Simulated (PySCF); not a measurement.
# Timings for C8H9F3: mPW1PW91 and PBE0

C8H9F3 (SMILES CCC=CC#CCC(F)(F)F) has 20 atoms, and is taken here as neutral and with spin multiplicity 1. An NMR calculation at the PBE0/pcSseg-1 level (232 basis functions) finished in 36 s in PySCF, on 2 threads of an AMD EPYC 7R43 (Zen 3). Every run below took under five minutes.

Neighbour distances: C–F 1.33 to 1.34 Å, C–C 1.21 to 1.53 Å, C–H 1.10 Å. NMR calculations, computed with PySCF 2.14.0 (with in-house routines). Settings: density fitting. Hardware for each run: 2 threads of an AMD EPYC 7R43 (Zen 3).

| Method | Basis | Mean C shielding (ppm) | Mean H shielding (ppm) | HOMO–LUMO gap (eV) | Wall time | Notes |
| --- | --- | --- | --- | --- | --- | --- |
| PBE0 | pcSseg-1 (232 functions) | 102.5 | 28.43 | 6.01 | 36 s | also field gradients |
| mPW1PW91 | pcSseg-2 (522 functions) | 99.4 | 28.39 | 5.96 | 2.9 min |  |

No cost ratio is given, since the runs differ in settings.

Times are wall-clock times, each measured once on a host shared with other jobs, which makes it rough. Results belong to these settings; their convergence is not shown here.
